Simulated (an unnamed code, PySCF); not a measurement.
# CH6MgOSi: results and run times by method

CH6MgOSi has 10 atoms, and is taken here as neutral and with spin multiplicity 1. A run at the CCSD(T)/def2-TZVPP level (220 basis functions) needed 84 s in the unnamed code, on 4 threads of an Arm Neoverse V1.

Neighbour distances include: Si–O 1.61 Å, Mg–O 1.80 Å, Mg–C 2.07 Å, Si–H 1.49 Å. The geometry need not be a minimum. Single points, computed with the unnamed code. Each run used 4 threads of an Arm Neoverse V1.

| Method | Basis | Energy (hartree) | Correlation energy (hartree) | HOMO–LUMO gap (eV) | Wall time | Notes |
| --- | --- | --- | --- | --- | --- | --- |
| BLYP-D4 | def2-TZVPP (220 functions) | −606.62619 | – | – | 1.6 s |  |
| PBE-D4 | def2-TZVPP (220 functions) | −606.23073 | – | – | 1.4 s |  |
| B97M-V | def2-TZVPP (220 functions) | −606.51060 | – | – | 6.0 s |  |
| r²SCAN-D4 | def2-TZVPP (220 functions) | −606.53433 | – | – | 2.7 s |  |
| B3LYP-D4 | def2-TZVPP (220 functions) | −606.71327 | – | – | 1.9 s |  |
| PBE0-D4 | def2-TZVPP (220 functions) | −606.28861 | – | 6.51 | 2.1 s |  |
| ωB97M-V | def2-TZVPP (220 functions) | −606.56230 | – | – | 6.5 s |  |
| B2PLYP | def2-TZVPP (220 functions) | −606.37886 | – | – | 3.4 s | 8 frozen orbitals |
| MP2 | def2-QZVPP (427 functions) | −605.77124 | −0.83255 | – | 13 s | 8 frozen orbitals |
| RPA@PBE | def2-TZVPP (220 functions) | −606.10796 | −1.23976 | – | 4.0 s | 8 frozen orbitals |
| CCSD(T) | def2-TZVPP (220 functions) | −605.72821 | −0.81437 | – | 84 s | 8 frozen orbitals |

With matching settings and hardware, B2PLYP/def2-TZVPP took about 2.4 times as long as PBE-D4/def2-TZVPP, RPA@PBE/def2-TZVPP about 2.7 times and CCSD(T)/def2-TZVPP about 58 times. No ratio to PBE-D4/def2-TZVPP is drawn for MP2/def2-QZVPP, since the runs differ in settings.

Neighbour distances include: Si–O 1.61 Å, Mg–O 1.80 Å, Mg–C 2.07 Å, Si–H 1.49 Å. Single points, run with PySCF 2.14.0. Settings: def2-TZVPP (220 functions); density fitting. Each run used 2 threads of an Intel Xeon 6975P-C (Granite Rapids).

| Method | Energy (hartree) | HOMO–LUMO gap (eV) | Dipole (D) | Notes |
| --- | --- | --- | --- | --- |
| PBE-D4 | −606.23082 | 4.65 | 2.25 |  |
| r²SCAN-D4 | −606.53439 | 5.24 | 2.10 |  |
| ωB97M-V | −606.56238 | 9.96 | 2.07 |  |
| PBE-QIDH | −606.15456 | – | – | 8 frozen orbitals |

The CCSD(T)/def2-TZVPP run was launched with `dft run in.yaml --threads 4 --pin off --events-out ev --progress --plain --max-ram 9574MiB`.

Times are wall-clock times, each measured once on a host shared with other jobs, which makes it rough. The times of the unnamed code are those of a development build of December 2026. Unless noted, its times include a search for a lower state from other starts. The results hold for the settings shown, and need not be converged.
